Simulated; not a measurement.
The cost of calculations on AlSi11N16H

The system is a supercell of composition AlSi11N16H with a charge of −1 per cell. A run at the HSE06 level (29 atoms, 1×1×1 shifted k mesh) finished in 9.7 s, on 8 threads of an AMD EPYC 9R45 (Zen 5), building on an earlier run. Every run below took under ten seconds.

Cell: 29 atoms, edges of 7.663, 7.663 and 5.852 Å, angles of 90°, 90° and 120°, 10.26 Å³ per atom. Single points with forces, computed with an electronic-structure code. Settings: a 1×1×1 shifted k mesh; spin-polarised; total moment held. Hardware for each run: 8 threads of an AMD EPYC 9R45 (Zen 5).

Method  Basis                         Gap (eV)  Largest force (eV/Å)  Net moment (μB)  Wall time  Notes
PBE     PAW (an earlier set), 550 eV  1.22      0.012                 1.00             1.9 s
r²SCAN  PAW (an earlier set), 500 eV  1.97      0.195                 1.00             3.2 s
HSE06   PAW (an earlier set), 420 eV  2.73      0.258                 1.00             9.7 s      started from an earlier run; also populations, field gradients and analysis of states

No ratio to PBE is drawn for r²SCAN or HSE06, since the runs differ in settings.

The HSE06 run was launched with:
    dft run input.yaml --threads 8 --pin off --max-ram 18841MiB --backend cpu --events-out ev --progress --plain --runs-dir out

Times are wall-clock times, each measured once on a host shared with other jobs, which makes it rough. The times of the program are those of a development build of December 2026. With spin, its times can include a search for a lower state. Gaps lie between the cell's highest filled and lowest empty level on the k mesh. The 1×1×1 mesh is coarse, and a denser one would cost more. Results belong to these settings; their convergence is not shown here.
